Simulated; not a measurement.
# Timings for C14H31ClSi: PBE, RPA@PBE and more

C14H31ClSi (SMILES CCCCCCCCCCCC[Si](C)(C)Cl) has 47 atoms, and is taken here as neutral and with spin multiplicity 1. A run at the RPA@PBE/def2-SVP level (387 basis functions) needed 8.5 s, on one NVIDIA H100 GPU and 2 threads of an AMD EPYC 7R13 (Zen 3), building on an earlier run. Every run below took under a minute.

Neighbour distances: Si–Cl 2.11 Å, Si–C 1.88 to 1.89 Å, C–C 1.53 to 1.54 Å, C–H 1.11 to 1.12 Å. Single points, computed with an electronic-structure code. Settings: no search from other starts. Each one ran with one NVIDIA H100 GPU and 2 threads of an AMD EPYC 7R13 (Zen 3).

| Method | Basis | Energy (hartree) | Correlation energy (hartree) | HOMO–LUMO gap (eV) | Wall time | Notes |
| --- | --- | --- | --- | --- | --- | --- |
| PBE-D4 | def2-SVP (387 functions) | −1300.22845 | – | 7.15 | 8.0 s | started from an earlier run |
| r²SCAN-D4 | def2-TZVP (694 functions) | −1301.77990 | – | 7.63 | 12 s | density fitting; started from an earlier run |
| HF | STO-3G (119 functions) | −1282.12255 | – | 18.82 | 8.0 s |  |
| PBE0-D4 | def2-SVP (387 functions) | −1300.41974 | – | 9.32 | 9.0 s | started from an earlier run |
| MP2 | def2-SVP (387 functions) | −1298.36381 | −2.25471 | – | 8.5 s | 24 frozen orbitals; started from an earlier run |
| RPA@PBE | def2-SVP (387 functions) | −1299.77489 | −3.77873 | – | 8.5 s | 24 frozen orbitals; started from an earlier run |

No ratio to PBE-D4/def2-SVP is drawn for the higher levels, because of different settings or a start from an earlier run. A busy host probably lengthened several of these runs.

The RPA@PBE/def2-SVP run was launched with `dft run in.yaml --threads 2 --pin off --events-out ev --progress --plain --max-ram 32768MiB --backend cuda --devices 0, --max-vram 18GiB`.

Times are wall-clock times, each measured once on a shared host, where other jobs can slow it. Other jobs may have used the GPU too. The program was a development build of December 2026, and later builds may differ in speed. The results hold for the settings shown, and need not be converged.
